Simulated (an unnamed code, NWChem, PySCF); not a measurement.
# C2HBrCl2 at 12 levels of theory: results, times and hardware

C2HBrCl2 (SMILES ClC=C(Cl)Br) has 6 atoms, and is taken here as neutral and with spin multiplicity 1. A run at the CCSD(T)/def2-TZVPP level (208 basis functions) took 73 s in the unnamed code, on 4 threads of an AMD EPYC 7B13 (Zen 3).

Neighbour distances: C–Br 1.88 Å, C–Cl 1.70 Å, C–C 1.33 Å, C–H 1.08 Å. Single points, run with the unnamed code. Each run used 4 threads of an AMD EPYC 7B13 (Zen 3).

| Method | Basis | Energy (hartree) | Correlation energy (hartree) | HOMO–LUMO gap (eV) | Dipole (D) | Wall time | Notes |
| --- | --- | --- | --- | --- | --- | --- | --- |
| PBE-D4 | def2-TZVPP (208 functions) | −3570.54913 | – | 4.36 | 0.71 | 1.9 s | also forces |
| r²SCAN-D4 | def2-TZVPP (208 functions) | −3571.27624 | – | 4.74 | 0.78 | 3.4 s | also forces |
| PBE0-D4 | def2-TZVPP (208 functions) | −3570.70989 | – | 6.42 | – | 2.8 s |  |
| ωB97M-V | def2-TZVPP (208 functions) | −3571.17932 | – | 10.65 | 0.82 | 8.5 s | also forces |
| ωB97X-V | def2-TZVPP (208 functions) | −3570.99777 | – | 10.85 | – | 5.5 s |  |
| B2PLYP | def2-TZVPP (208 functions) | −3570.68375 | – | – | – | 4.1 s | 21 frozen orbitals |
| MP2 | def2-QZVPP (373 functions) | −3569.17030 | −1.35003 | – | – | 15 s | 21 frozen orbitals |
| CCSD(T) | def2-TZVPP (208 functions) | −3568.79743 | −1.05523 | – | – | 73 s | 21 frozen orbitals |

On like hardware and at like settings, r²SCAN-D4/def2-TZVPP took about 1.8 times as long as PBE-D4/def2-TZVPP, and ωB97M-V/def2-TZVPP about 4.6 times. No ratio to PBE-D4/def2-TZVPP is drawn for the other higher levels, since the runs differ in settings.

Another geometry was used too. Neighbour distances: C–Br 1.87 Å, C–Cl 1.70 to 1.71 Å, C–C 1.33 Å, C–H 1.08 Å. Single points, run with PySCF 2.14.0.

| Method | Basis | HOMO–LUMO gap (eV) | Hardware | Notes |
| --- | --- | --- | --- | --- |
| G₀W₀@TPSSh | ANO-RCC-VDZP (96 functions) | 10.28 | 1 thread, Intel Xeon 6975P-C (Granite Rapids) | sfX2C |
| G₀W₀@r2SCAN | def2-SVP (101 functions) | 10.44 | 1 thread, Arm Neoverse V2 |  |

The GW gap is that between quasiparticle levels.

The geometry is the same as just above. Single points with forces, run with NWChem 7.3.0. Hardware for each run: 1 thread of an Intel Xeon Platinum 8488C (Sapphire Rapids).

| Method | Basis | Energy (hartree) | HOMO–LUMO gap (eV) | Dipole (D) | Notes |
| --- | --- | --- | --- | --- | --- |
| r²SCAN | 6-31G** | −3570.85935 | – | – |  |
| B3LYP | 6-31G* (105 functions) | −3571.04897 | 6.23 | 0.83 | Cartesian functions |

The CCSD(T)/def2-TZVPP run was launched with `dft run in.yaml --threads 4 --pin off --events-out ev --progress --plain --max-ram 10444MiB`.

Times are wall-clock times, each measured once on a host shared with other jobs, which makes it rough. The times of the unnamed code are those of a development build of December 2026. Unless noted, its times include a search for a lower state from other starts. The results hold for the settings shown, and need not be converged.
